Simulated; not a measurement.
# Timings for CH8AlNSi: PBE, CCSD(T) and more

CH8AlNSi (SMILES C[SiH2][NH][AlH2]) has 12 atoms, and is taken here as neutral and with spin multiplicity 1. A run at the CCSD(T)/def2-TZVPP level (258 basis functions) took 1.7 min, on 4 threads of an Arm Neoverse V1. Every run below took under five minutes.

Neighbour distances include: Si–N 1.73 Å, Si–C 1.87 Å, Al–N 1.78 Å, Si–H 1.49 Å. Single points, run with an electronic-structure code. Hardware for each run: 4 threads of an Arm Neoverse V1.

| Method | Basis | Energy (hartree) | Correlation energy (hartree) | HOMO–LUMO gap (eV) | Dipole (D) | Wall time | Notes |
| --- | --- | --- | --- | --- | --- | --- | --- |
| PBE-D4 | def2-TZVPP (258 functions) | −629.28677 | – | 4.70 | 1.29 | 2.5 s | also forces |
| r²SCAN-D4 | def2-TZVPP (258 functions) | −629.59650 | – | 5.32 | 1.29 | 4.8 s | also forces |
| B3LYP-D4 | def2-TZVPP (258 functions) | −629.77713 | – | 6.29 | 1.21 | 4.4 s | also forces |
| PBE0-D4 | def2-TZVPP (258 functions) | −629.35587 | – | 6.72 | – | 2.8 s |  |
| ωB97X-V | def2-TZVPP (258 functions) | −629.59445 | – | 10.98 | – | 8.0 s |  |
| B2PLYP | def2-TZVPP (258 functions) | −629.38475 | – | – | – | 5.5 s | 12 frozen orbitals |
| MP2 | def2-QZVPP (494 functions) | −628.61529 | −0.64299 | – | – | 21 s | 12 frozen orbitals |
| CCSD(T) | def2-TZVPP (258 functions) | −628.62715 | −0.67644 | – | – | 1.7 min | 12 frozen orbitals |

At the same numerical settings on the same kind of machine, r²SCAN-D4/def2-TZVPP took about 2.0 times as long as PBE-D4/def2-TZVPP, and B3LYP-D4/def2-TZVPP about 1.8 times. No ratio to PBE-D4/def2-TZVPP is drawn for the other higher levels, since the runs differ in settings.

The CCSD(T)/def2-TZVPP run was launched with `dft run in.yaml --threads 4 --pin off --events-out ev --progress --plain --max-ram 10444MiB`.

Times are wall-clock times, each measured once on a shared host, where other jobs can slow it. The program was a development build of December 2026, and later builds may differ in speed. Unless noted, its times include a search for a lower state from other starts. The results hold for the settings shown, and need not be converged.
